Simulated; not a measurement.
# La35GeO54 at 3 levels of theory: results, times and hardware

The system is a supercell of composition La35GeO54 with a charge of −1 per cell. A run at the HSE06 level (90 atoms, 1×1×1 k mesh) took 4.1 min, on 8 threads of an Intel Xeon 6975P-C (Granite Rapids), building on an earlier run. Every run below took under five minutes.

Cell: 90 atoms, edges of 11.822, 11.822 and 12.376 Å, angles of 90°, 90° and 120°, 16.64 Å³ per atom. Single points with forces, run with an electronic-structure code. Settings: no spin polarisation. Hardware for each run: 8 threads of an Intel Xeon 6975P-C (Granite Rapids).
- PBE (plane waves to 420 eV with PAW (an earlier set); 2×2×2 shifted mesh; started from an earlier run; also populations and analysis of states): 72 s; gap 2.99 eV, largest force 0.033 eV/Å
- r²SCAN (plane waves to 500 eV with PAW (an earlier set); 1×1×1 mesh): 19 s; gap 3.25 eV, largest force 0.443 eV/Å
- HSE06 (plane waves to 420 eV with PAW (an earlier set); 1×1×1 mesh; started from an earlier run; also populations and analysis of states): 4.1 min; gap 4.03 eV, largest force 0.495 eV/Å

No ratio to PBE is drawn for r²SCAN or HSE06, since the runs differ in settings.

The HSE06 run was launched with `dft run input.yaml --threads 8 --pin off --max-ram 19783MiB --backend cpu --events-out ev --progress --plain --runs-dir out`.

Each time is the wall time of a single run on a shared host, where other jobs can slow it. The times of the program are those of a development build of December 2026. Gaps lie between the cell's highest filled and lowest empty level on the k mesh. The results hold for the settings shown, and need not be converged.
